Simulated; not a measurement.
The cost of calculations on Ag3S

Ag3S has 4 atoms, and is taken here with a charge of +1 and with spin multiplicity 5, which need not be its ground state. A run at the RPA@PBE/def2-TZVP level (157 basis functions) finished in 15 s, on 4 threads of an Intel Xeon at 2.5 GHz, building on an earlier run. Every run below took under a minute.

Neighbour distances: Ag–Ag 2.81 Å, Ag–S 2.48 to 2.94 Å. Single points, computed with an electronic-structure code. Settings: def2-TZVP (157 functions); unrestricted; no search from other starts; core potential; started from an earlier run. Each run used 4 threads of an Intel Xeon at 2.5 GHz.

Method     Energy (hartree)  Correlation energy (hartree)  Wall time  Notes
LDA        −836.69488        –                             3.8 s
PBE-D4     −838.73172        –                             8.5 s
r²SCAN-D4  −838.97418        –                             16 s
HF         −835.66506        –                             7.0 s
B3LYP-D4   −839.04117        –                             10 s
PBE0-D4    −838.70217        –                             12 s
ωB97M-V    −838.61858        –                             39 s
RPA@PBE    −837.62144        −2.08071                      15 s       5 frozen orbitals

No ratio to PBE-D4 is drawn for the higher levels, because of a start from an earlier run.

The RPA@PBE run was launched with:
    dft run in.yaml --threads 4 --pin off --events-out ev --progress --plain --max-ram 3916MiB

Each time is the wall time of a single run on a shared host, where other jobs can slow it. The times of the program are those of a development build of December 2026. The results hold for the settings shown, and need not be converged.
